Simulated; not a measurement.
What PBE and HSE06 cost for Ba7SrS8

The system is a periodic cell of composition Ba7SrS8. A run at the HSE06 level (64 atoms, 1×1×1 shifted k mesh) took 53 s, on one NVIDIA GB300 GPU and 8 threads of an Arm Neoverse V2. Every run below took under a minute.

Cell: 64 atoms, space group P1, edges of 12.577 Å, angles of 90°, 31.09 Å³ per atom. Single points with forces, populations and analysis of states, run with an electronic-structure code. Settings: plane waves to 420 eV with PAW; a 1×1×1 shifted k mesh; no spin polarisation; symmetry off. Each one ran with one NVIDIA GB300 GPU and 8 threads of an Arm Neoverse V2.

Method  Gap (eV)  Largest force (eV/Å)  Wall time
PBE     2.71      0.573                 5.7 s
HSE06   3.66      0.601                 53 s

No ratio is drawn from the two times, because of a GPU on a shared host. The gap is 0.95 eV wider with HSE06 than with PBE. The forces show that the atoms are well away from equilibrium.

The HSE06 run was launched with:
    dft run in.yaml --threads 8 --pin off --max-ram 118750MiB --runs-dir r --events-out ev --progress --plain --backend cuda --devices 0,

Times are wall-clock times, each measured once on a shared host, where other jobs can slow it. Other jobs may have used the GPU too. The program was a development build of December 2026, and later builds may differ in speed. Gaps are read on the k mesh, which can miss the band edges. The results hold for the settings shown, and need not be converged.
